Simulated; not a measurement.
# SnSi48: results and run times by method

The system is a slab of composition SnSi48. A run at the HSE06 level (49 atoms, 2×2×1 k mesh) took 33 s, on one NVIDIA GB200 GPU and 8 threads of an Arm Neoverse V2.

Cell: 49 atoms, edges of 7.683, 7.683 and 28.940 Å, angles of 90°. Single point with forces, populations and analysis of states, run with an electronic-structure code. Settings: plane waves to 420 eV with PAW; a 2×2×1 k mesh; no spin polarisation. HSE06 took 33 s on one NVIDIA GB200 GPU and 8 threads of an Arm Neoverse V2. Result: gap 0.76 eV, largest force 0.188 eV/Å.

Starting cell: 49 atoms, edges of 7.683, 7.683 and 28.940 Å, angles of 90°. Its atoms' positions may differ from those above. Relaxation of the atoms, run with an electronic-structure code. Further output: populations. Settings: plane waves to 420 eV with PAW; a 3×3×1 k mesh; no spin polarisation. PBEsol took 7.4 s on one NVIDIA GB200 GPU and 8 threads of an Arm Neoverse V2. Result: gap 0.33 eV.

The HSE06 run was launched with `dft run in.yaml --threads 8 --pin off --max-ram 118750MiB --runs-dir r --events-out ev --progress --plain --backend cuda --devices 0, --max-vram 170GiB`.

Times are wall-clock times, each measured once on a shared host, where other jobs can slow it. Other jobs may have used the GPU too. The program was a development build of December 2026, and later builds may differ in speed. Gaps lie between the cell's highest filled and lowest empty level on the k mesh. The results hold for the settings shown, and need not be converged.
